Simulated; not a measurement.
# The cost of calculations on AlSi48C47

The system is a supercell of composition AlSi48C47. A run at the HSE06 level (96 atoms, 1×1×1 shifted k mesh) needed 9.2 min, on 8 threads of an Arm Neoverse V1, building on an earlier run. Every run below took under ten minutes.

Cell: 96 atoms, edges of 10.718, 10.718 and 10.129 Å, angles of 90°, 90° and 120°, 10.50 Å³ per atom. Single points with forces, run with an electronic-structure code. Settings: spin-polarised; total moment held. Each one ran with 8 threads of an Arm Neoverse V1.

| Method | Basis | k mesh | Gap (eV) | Largest force (eV/Å) | Net moment (μB) | Wall time | Notes |
| --- | --- | --- | --- | --- | --- | --- | --- |
| PBE | PAW (an earlier set), 420 eV | 2×2×2 shifted | 0.17 | 0.066 | 1.00 | 2.6 min | started from an earlier run; also populations, field gradients and analysis of states |
| r²SCAN | PAW (an earlier set), 500 eV | 1×1×1 shifted | 0.57 | 0.239 | 1.00 | 66 s |  |
| HSE06 | PAW (an earlier set), 420 eV | 1×1×1 shifted | – | 0.142 | – | 9.2 min | started from an earlier run; also populations, field gradients and analysis of states |

No ratio to PBE is drawn for r²SCAN or HSE06, since the runs differ in settings. At one k point in this cell, the results of HSE06 may be off.

The HSE06 run was launched with `dft run input.yaml --threads 8 --pin off --max-ram 19783MiB --backend cpu --events-out ev --progress --plain --runs-dir out`.

Each time is the wall time of a single run on a shared host, where other jobs can slow it. The program was a development build of December 2026, and later builds may differ in speed. With spin, its times can include a search for a lower state. Gaps lie between the cell's highest filled and lowest empty level on the k mesh. The results hold for the settings shown, and need not be converged.
